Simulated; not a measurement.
How long does CCSD(T) take for C2H8S2Si?

C2H8S2Si (SMILES [SiH3]CSCS) has 13 atoms, and is taken here as neutral and with spin multiplicity 1. A run at the CCSD(T)/def2-TZVPP level (300 basis functions) finished in 3.9 min, on 4 threads of an AMD EPYC 7R13 (Zen 3).

Neighbour distances include: C–S 1.80 to 1.81 Å, Si–C 1.88 Å, S–H 1.34 Å, Si–H 1.48 to 1.49 Å. Single points, computed with an electronic-structure code. Each run used 4 threads of an AMD EPYC 7R13 (Zen 3).

Method     Basis                       Energy (hartree)  Correlation energy (hartree)  HOMO–LUMO gap (eV)  Dipole (D)  Wall time  Notes
PBE-D4     def2-TZVPP (300 functions)  −1166.35584       –                             4.51                1.67        2.9 s      also forces
r²SCAN-D4  def2-TZVPP (300 functions)  −1166.82441       –                             5.04                1.81        4.8 s      also forces
PBE0-D4    def2-TZVPP (300 functions)  −1166.46507       –                             6.66                –           3.9 s
ωB97M-V    def2-TZVPP (300 functions)  −1166.83571       –                             10.53               1.77        12 s       also forces
ωB97X-V    def2-TZVPP (300 functions)  −1166.76871       –                             11.02               –           8.5 s
B2PLYP     def2-TZVPP (300 functions)  −1166.49810       –                             –                   –           7.0 s      17 frozen orbitals
MP2        def2-QZVPP (564 functions)  −1165.37213       −0.89786                      –                   –           31 s       17 frozen orbitals
CCSD(T)    def2-TZVPP (300 functions)  −1165.38459       −0.94589                      –                   –           3.9 min    17 frozen orbitals

With matching settings and hardware, r²SCAN-D4/def2-TZVPP took about 1.6 times as long as PBE-D4/def2-TZVPP, and ωB97M-V/def2-TZVPP about 4.1 times. No ratio to PBE-D4/def2-TZVPP is drawn for the other higher levels, since the runs differ in settings.

Neighbour distances at the start include: C–S 1.75 to 1.82 Å, Si–C 1.79 Å, S–H 1.37 Å, Si–H 1.44 to 1.53 Å. Geometry optimisations, computed with an electronic-structure code.

Method     Basis                     Energy (hartree)  Dipole (D)  Wall time  Hardware
PBE-D4     def2-SVP (122 functions)  −1165.88189       1.57        12 s       4 threads, AMD EPYC 7R13 (Zen 3)
r²SCAN-D4  6-31G (73 functions)      −1166.59054       2.68        75 s       1 thread, Intel Xeon 6975P-C (Granite Rapids)
PBE0       def2-SVP (122 functions)  −1165.98455       1.74        45 s       2 threads, Arm Neoverse V1

No ratio to PBE-D4/def2-SVP is drawn for r²SCAN-D4/6-31G or PBE0/def2-SVP, since the runs differ in hardware and settings.

The CCSD(T)/def2-TZVPP run was launched with:
    dft run in.yaml --threads 4 --pin off --events-out ev --progress --plain --max-ram 10444MiB

Times are wall-clock times, each measured once on a host shared with other jobs, which makes it rough. The times of the program are those of a development build of December 2026. Unless noted, its times include a search for a lower state from other starts. The results hold for the settings shown, and need not be converged.
